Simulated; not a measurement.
# What PBE and CCSD(T) cost for RbBr2

RbBr2 has 3 atoms, and is taken here with a charge of −1 and with spin multiplicity 1. A run at the CCSD(T)/def2-TZVPPD level (154 basis functions) needed 7.0 s, on 4 threads of an Arm Neoverse V2, building on an earlier run. Every run below took under ten seconds.

Neighbour distances: Rb–Br 3.20 Å. Single points, run with an electronic-structure code. Settings: no search from other starts; core potential; started from an earlier run. Hardware for each run: 4 threads of an Arm Neoverse V2.

| Method | Basis | Energy (hartree) | Correlation energy (hartree) | HOMO–LUMO gap (eV) | Wall time | Notes |
| --- | --- | --- | --- | --- | --- | --- |
| PBE-D4 | def2-TZVPD (147 functions) | −5171.85565 | – | 3.42 | 1.9 s | also forces |
| B97M-V | def2-TZVPD (147 functions) | −5171.72589 | – | 3.77 | 7.0 s |  |
| r²SCAN-D4 | def2-TZVPD (147 functions) | −5172.62034 | – | 4.15 | 2.7 s |  |
| PBE0-D4 | def2-TZVPD (147 functions) | −5172.03772 | – | 4.99 | 2.4 s |  |
| ωB97M-V | def2-TZVPD (147 functions) | −5172.29332 | – | 7.46 | 7.0 s |  |
| ωB97X-V | def2-TZVPD (147 functions) | −5172.15862 | – | 7.95 | 6.0 s |  |
| B2PLYP | def2-TZVPD (147 functions) | −5171.78803 | – | – | 3.0 s | 18 frozen orbitals |
| MP2 | def2-TZVPD (147 functions) | −5169.49502 | −0.63723 | – | 1.1 s | 18 frozen orbitals |
| RPA@PBE | def2-TZVPD (147 functions) | −5169.77568 | −0.94771 | – | 2.9 s | 18 frozen orbitals |
| CCSD(T) | def2-TZVPPD (154 functions) | −5169.56282 | −0.70478 | – | 7.0 s | 18 frozen orbitals |

No ratio to PBE-D4/def2-TZVPD is drawn for the higher levels, since the runs differ in settings.

The CCSD(T)/def2-TZVPPD run was launched with `dft run in.yaml --threads 4 --pin off --events-out ev --progress --plain --max-ram 3916MiB`.

Each time is the wall time of a single run on a shared host, where other jobs can slow it. The program was a development build of December 2026, and later builds may differ in speed. The results hold for the settings shown, and need not be converged.
